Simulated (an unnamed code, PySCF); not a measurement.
# C4H6N2SSi at 4 levels of theory: results, times and hardware

C4H6N2SSi (SMILES [SiH3]Sc1ccnnc1) has 14 atoms, and is taken here as neutral and with spin multiplicity 1. A run at the CCSD(T)/def2-SVP level (150 basis functions) took 37 s in the unnamed code, on 4 threads of an Arm Neoverse V1.

Neighbour distances include: Si–S 2.18 Å, C–S 1.77 Å, N–N 1.33 Å, C–N 1.34 Å. Single points, run with the unnamed code. Each one ran with 4 threads of an Arm Neoverse V1.
- MP2 (def2-TZVPP, 354 functions; 16 frozen orbitals): 15 s; energy −951.72761 hartree, correlation energy −1.32350 hartree
- CCSD(T) (def2-SVP, 150 functions; 16 frozen orbitals): 37 s; energy −951.03771 hartree, correlation energy −1.17294 hartree

No cost ratio is given, since the runs differ in settings.

Another geometry was used too. Neighbour distances include: Si–S 2.16 Å, C–S 1.75 Å, N–N 1.30 Å, C–N 1.31 to 1.32 Å. TDDFT calculation with polarisability, computed with PySCF 2.14.0 (with in-house routines). Settings: def2-SVPD (219 functions); density fitting; PBE0 (6 singlets and 2 triplets). Result: lowest singlet excitation 3.47 eV, HOMO–LUMO gap 5.13 eV.

Neighbour distances include: Si–S 2.16 Å, C–S 1.75 Å, N–N 1.30 Å, C–N 1.31 to 1.32 Å. Single point, computed with the unnamed code. Settings: def2-SVP (150 functions); no search from other starts. r²SCAN-D4 took 2.7 s on 4 threads of an Arm Neoverse V1. Result: energy −952.57625 hartree.

The CCSD(T)/def2-SVP run was launched with `dft run input.yaml --threads 4 --pin off --max-ram 7830MiB --events-out events.jsonl --progress --plain --runs-dir runs`.

Times are wall-clock times, each measured once on a host shared with other jobs, which makes it rough. The times of the unnamed code are those of a development build of December 2026. Unless noted, its times include a search for a lower state from other starts. The results hold for the settings shown, and need not be converged.
